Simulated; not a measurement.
# How long does r²SCAN take for MnO2?

The system is a crystal of composition MnO2. A run at the r²SCAN level (6 atoms, 8×8×12 k mesh) needed 2.4 min, on 1 thread of an Arm Neoverse V2.

Cell: 6 atoms, space group Pnnm, edges of 4.331, 4.462 and 2.862 Å, angles of 90°, 9.22 Å³ per atom. Single points with forces, stress and populations, run with an electronic-structure code. Settings: an 8×8×12 k mesh; spin-polarised.
- PBE (plane waves to 420 eV with PAW): 61 s on 1 thread of an Arm Neoverse V1; gap 0.16 eV, pressure 6.1 GPa, largest force 0.049 eV/Å, net moment 6.00 μB
- r²SCAN (plane waves to 500 eV with PAW): 2.4 min on 1 thread of an Arm Neoverse V2; gap 0.48 eV, pressure −0.8 GPa, largest force 0.054 eV/Å, net moment 6.00 μB

No ratio is drawn from the two times, since the runs differ in hardware and settings.

The r²SCAN run was launched with `dft run input.yaml --threads 1 --pin off --max-ram 2560MiB --backend cpu --events-out ev --progress --plain --runs-dir out`.

Each time is the wall time of a single run on a host shared with other jobs, which makes it rough. The program was a development build of December 2026, and later builds may differ in speed. Gaps are read on the k mesh, which can miss the band edges. Some runs may not have reached the lowest state. The results hold for the settings shown, and need not be converged.
